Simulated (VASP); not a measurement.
What PBEsol and r²SCAN cost for W3Al12S6

The system is an interface cell of composition W3Al12S6. A run at the r²SCAN level (21 atoms, 9×9×1 k mesh) needed 66 min in VASP, with 1 MPI rank on an AMD EPYC (Zen 5).

Cell: 21 atoms, edges of 5.423, 5.423 and 24.640 Å, angles of 90°, 90° and 120°. Single point with forces and stress, run with VASP 6.6.1. Settings: plane waves to 400 eV with PAW (Al, S, W_sv); a 9×9×1 k mesh; no spin polarisation. PBEsol-D4 took 25 min with 1 MPI rank on an Intel Xeon. Result: no gap, largest force 0.023 eV/Å.

Another structure of this composition: 21 atoms, edges of 5.510, 5.510 and 24.648 Å, angles of 90°, 90° and 120°. Single point with forces and stress, run with VASP 6.6.1. Settings: plane waves to 440 eV with PAW (Al, S, W_sv); a 9×9×1 k mesh; no spin polarisation. r²SCAN took 66 min with 1 MPI rank on an AMD EPYC (Zen 5). Result: no gap, largest force 0.023 eV/Å.

The time of r²SCAN includes a first step with PBE, which took 24 min.

Each step of the r²SCAN run was launched with:
    mpirun -np 1 vasp_std > vasp.out

Times are wall-clock times, each measured once on a host shared with other jobs, which makes it rough. The results hold for the settings shown, and need not be converged.
